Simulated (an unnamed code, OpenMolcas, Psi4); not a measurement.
# The cost of calculations on CH5BCl

CH5BCl (SMILES C[BH2-]Cl) has 8 atoms, and is taken here with a charge of −1 and with spin multiplicity 1. A run at the CCSD(T)/def2-SVPD level (107 basis functions) finished in the unnamed code, on 1 thread of an Arm Neoverse N1.

Neighbour distances: B–Cl 1.90 Å, B–C 1.63 Å, C–H 1.09 Å, B–H 1.21 Å. Single points, computed with Psi4 1.11.

| Method | Basis | Energy (hartree) | Correlation energy (hartree) | HOMO–LUMO gap (eV) | Wall time | Hardware | Notes |
| --- | --- | --- | --- | --- | --- | --- | --- |
| BLYP | 6-311+G** (104 functions) | −526.22658 | – | 4.00 | 29 s | 1 thread, Intel Xeon 6975P-C (Granite Rapids) | also forces |
| PBE | 6-311+G** (104 functions) | −525.98129 | – | 4.06 | 16 s | 1 thread, Intel Xeon 6975P-C (Granite Rapids) |  |
| TPSS | 6-311+G** (104 functions) | −526.32027 | – | 4.32 | 48 s | 1 thread, Intel Xeon 6975P-C (Granite Rapids) | also forces |
| HF | 3-21G (41 functions) | −522.45464 | – | 17.28 | 2.0 s | 1 thread, Intel Xeon Platinum 8259CL (Cascade Lake) |  |
| B3LYP | 6-31G* (59 functions) | −526.24413 | – | 9.27 | 14 s | 1 thread, Intel Xeon Platinum 8259CL (Cascade Lake) | Cartesian functions |
| HSE06 | 6-311+G** (104 functions) | −526.06160 | – | 5.12 | 89 s | 1 thread, Intel Xeon Platinum 8259CL (Cascade Lake) | also forces |
| B2PLYP | 6-311+G** (104 functions) | −526.04734 | – | – | 13 s | 1 thread, Intel Xeon 6975P-C (Granite Rapids) | 7 frozen orbitals; density fitting for correlation |
| CCSD(T) | 6-311+G** (104 functions) | −525.52279 | −0.47610 | – | 32 s | 1 thread, Intel Xeon 6975P-C (Granite Rapids) | 7 frozen orbitals |

On like hardware and at like settings, TPSS/6-311+G** took about 1.7 times as long as BLYP/6-311+G**. No ratio to BLYP/6-311+G** is drawn for the other higher levels, since the runs differ in hardware or settings.

The geometry is the same as above. Single points, run with the unnamed code. Hardware for each run: 1 thread of an Arm Neoverse N1.

| Method | Basis | Energy (hartree) | Correlation energy (hartree) | HOMO–LUMO gap (eV) | Notes |
| --- | --- | --- | --- | --- | --- |
| PBE | pcseg-1 (71 functions) | −525.92101 | – | 6.19 | also forces |
| HF | def2-SVP (71 functions) | −524.82043 | – | 14.58 | also forces |
| PBE0 | def2-SVP (71 functions) | −525.80425 | – | 8.45 | also forces |
| FIC-NEVPT4(SD)(2,2) | 6-311G (62 functions) | −525.25666 | – | – | frozen core |
| CCSD(T) | def2-SVPD (107 functions) | −525.32218 | −0.48366 | – | 7 frozen orbitals; also forces |

The geometry is the same as above. Single points, computed with OpenMolcas 26.06. Each run used 1 thread of an Arm Neoverse V1.

| Method | Basis | Energy (hartree) | Correlation energy (hartree) | HOMO–LUMO gap (eV) | Notes |
| --- | --- | --- | --- | --- | --- |
| PBE | pcseg-1 (71 functions) | −525.92101 | – | 6.19 | also forces |
| HF | def2-SVP (71 functions) | −524.82043 | – | 14.58 | also forces |
| PBE0 | def2-SVP (71 functions) | −525.80426 | – | 8.45 | also forces |
| CCSD(T) | def2-SVPD (107 functions) | −525.32218 | −0.48366 | – | 7 frozen orbitals; Cholesky decomposition |

The CCSD(T)/def2-SVPD (unnamed code) run was launched with `dft run molecule.yaml --threads 1 --pin off --max-ram 2610MiB --events-out events.jsonl --progress --plain --runs-dir runs`.

Each time is the wall time of a single run on a shared host, where other jobs can slow it. The unnamed code was a development build of December 2026. The results hold for the settings shown, and need not be converged.
